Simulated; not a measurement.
# What r²SCAN and CCSD(T) cost for C4H6O5

C4H6O5 (SMILES COC(=O)OCC(=O)O) has 15 atoms, and is taken here as neutral and with spin multiplicity 1. A run at the CCSD(T)/def2-SVP level (156 basis functions) needed 70 s, on 4 threads of an Arm Neoverse V1. Every run below took under five minutes.

Neighbour distances: C–O 1.20 to 1.43 Å, C–C 1.52 Å, O–H 0.97 Å, C–H 1.10 Å. Single points, run with an electronic-structure code. Each run used 4 threads of an Arm Neoverse V1.

| Method | Basis | Energy (hartree) | Correlation energy (hartree) | HOMO–LUMO gap (eV) | Dipole (D) | Wall time | Notes |
| --- | --- | --- | --- | --- | --- | --- | --- |
| PBE0 | def2-SVPD (243 functions) | −531.25472 | – | 8.27 | 1.02 | 7.8 s | also forces |
| MP2 | def2-TZVPP (363 functions) | −531.33839 | −1.80034 | – | – | 11 s | 9 frozen orbitals |
| CCSD(T) | def2-SVP (156 functions) | −530.42770 | −1.52108 | – | – | 70 s | 9 frozen orbitals |

No ratio to PBE0/def2-SVPD is drawn for MP2/def2-TZVPP or CCSD(T)/def2-SVP, since the runs differ in settings.

Another geometry was used too. Neighbour distances: C–O 1.20 to 1.42 Å, C–C 1.52 Å, O–H 0.97 Å, C–H 1.09 to 1.10 Å. Single point, computed with an electronic-structure code. Settings: def2-SVP (156 functions); no search from other starts. r²SCAN-D4 took 2.2 s on 4 threads of an Arm Neoverse V1. Result: energy −531.51554 hartree.

The CCSD(T)/def2-SVP run was launched with `dft run input.yaml --threads 4 --pin off --max-ram 7830MiB --events-out events.jsonl --progress --plain --runs-dir runs`.

Each time is the wall time of a single run on a host shared with other jobs, which makes it rough. The times of the program are those of a development build of December 2026. Unless noted, its times include a search for a lower state from other starts. Results belong to these settings; their convergence is not shown here.
